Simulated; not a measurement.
# C4H7F3O at 3 levels of theory: results, times and hardware

C4H7F3O (SMILES CC(C)OC(F)(F)F) has 15 atoms, and is taken here as neutral and with spin multiplicity 1. A run at the CCSD(T)/def2-SVP level (147 basis functions) took 55 s, on 4 threads of an Arm Neoverse V1. Every run below took under a minute.

Neighbour distances: C–F 1.34 to 1.36 Å, C–O 1.34 to 1.47 Å, C–C 1.52 Å, C–H 1.11 Å. Single points, computed with an electronic-structure code. Each one ran with 4 threads of an Arm Neoverse V1.

| Method | Basis | Energy (hartree) | Correlation energy (hartree) | Wall time | Notes |
| --- | --- | --- | --- | --- | --- |
| MP2 | def2-TZVPP (346 functions) | −530.63081 | −1.65831 | 9.9 s | 8 frozen orbitals |
| CCSD(T) | def2-SVP (147 functions) | −529.71636 | −1.37884 | 55 s | 8 frozen orbitals |

No ratio is drawn from the two times, since the runs differ in settings.

Another geometry was used too. Neighbour distances: C–F 1.33 to 1.35 Å, C–O 1.31 to 1.46 Å, C–C 1.52 Å, C–H 1.09 to 1.10 Å. Single point, computed with an electronic-structure code. Settings: def2-SVP (147 functions); no search from other starts. r²SCAN-D4 took 2.1 s on 4 threads of an Arm Neoverse V1. Result: energy −530.75934 hartree.

The CCSD(T)/def2-SVP run was launched with `dft run input.yaml --threads 4 --pin off --max-ram 7830MiB --events-out events.jsonl --progress --plain --runs-dir runs`.

Times are wall-clock times, each measured once on a host shared with other jobs, which makes it rough. The times of the program are those of a development build of December 2026. Unless noted, its times include a search for a lower state from other starts. The results hold for the settings shown, and need not be converged.
